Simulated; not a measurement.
# The cost of calculations on C2H5GeN

C2H5GeN (SMILES [NH2][GeH]1[CH]=[CH]1) has 9 atoms, and is taken here as neutral and with spin multiplicity 1. A run at the CCSD(T)/def2-TZVPP level (211 basis functions) needed 2.4 min, on 2 threads of an Arm Neoverse V2.

Neighbour distances include: Ge–N 1.84 Å, Ge–C 1.90 Å, C–C 1.33 Å, Ge–H 1.53 Å. Single points, computed with an electronic-structure code. Each run used 2 threads of an Arm Neoverse V2.

| Method | Basis | Energy (hartree) | Correlation energy (hartree) | HOMO–LUMO gap (eV) | Dipole (D) | Wall time | Notes |
| --- | --- | --- | --- | --- | --- | --- | --- |
| LDA | def2-TZVPP (211 functions) | −2206.60274 | – | 4.60 | – | 1.4 s |  |
| revPBE-D4 | def2-TZVPP (211 functions) | −2210.76934 | – | 4.76 | – | 2.3 s |  |
| B97M-V | def2-TZVPP (211 functions) | −2210.55539 | – | 5.31 | – | 12 s |  |
| r²SCAN-D4 | def2-TZVPP (211 functions) | −2210.86166 | – | 5.18 | 0.94 | 6.0 s | also forces |
| HF | 6-31G* (84 functions) | −2208.07279 | – | – | 1.40 | 2.8 s | no search from other starts; also forces |
| CAM-B3LYP-D4 | def2-TZVPP (211 functions) | −2211.00074 | – | 9.37 | – | 4.2 s |  |
| HSE06-D4 | def2-TZVPP (211 functions) | −2210.52326 | – | 6.11 | – | 4.0 s |  |
| PBE0-D4 | def2-TZVPP (211 functions) | −2210.53049 | – | 6.89 | – | 3.6 s |  |
| PBE-QIDH | def2-TZVPP (211 functions) | −2210.17751 | – | – | – | 7.0 s | 12 frozen orbitals |
| MP2 | def2-QZVPP (410 functions) | −2209.56412 | −1.08458 | – | – | 26 s | 12 frozen orbitals |
| RPA@PBE | def2-TZVPP (211 functions) | −2209.62213 | −1.24609 | – | – | 6.5 s | 12 frozen orbitals |
| CCSD(T) | def2-TZVPP (211 functions) | −2209.27379 | −0.84236 | – | – | 2.4 min | 12 frozen orbitals |

On like hardware and at like settings, PBE-QIDH/def2-TZVPP took about 4.8 times as long as LDA/def2-TZVPP, RPA@PBE/def2-TZVPP about 4.5 times and CCSD(T)/def2-TZVPP about 97 times. No ratio to LDA/def2-TZVPP is drawn for r²SCAN-D4/def2-TZVPP or MP2/def2-QZVPP, since the runs differ in settings.

The CCSD(T)/def2-TZVPP run was launched with `dft run in.yaml --threads 2 --pin off --events-out ev --progress --plain --max-ram 4352MiB`.

Each time is the wall time of a single run on a host shared with other jobs, which makes it rough. The program was a development build of December 2026, and later builds may differ in speed. Unless noted, its times include a search for a lower state from other starts. Results belong to these settings; their convergence is not shown here.
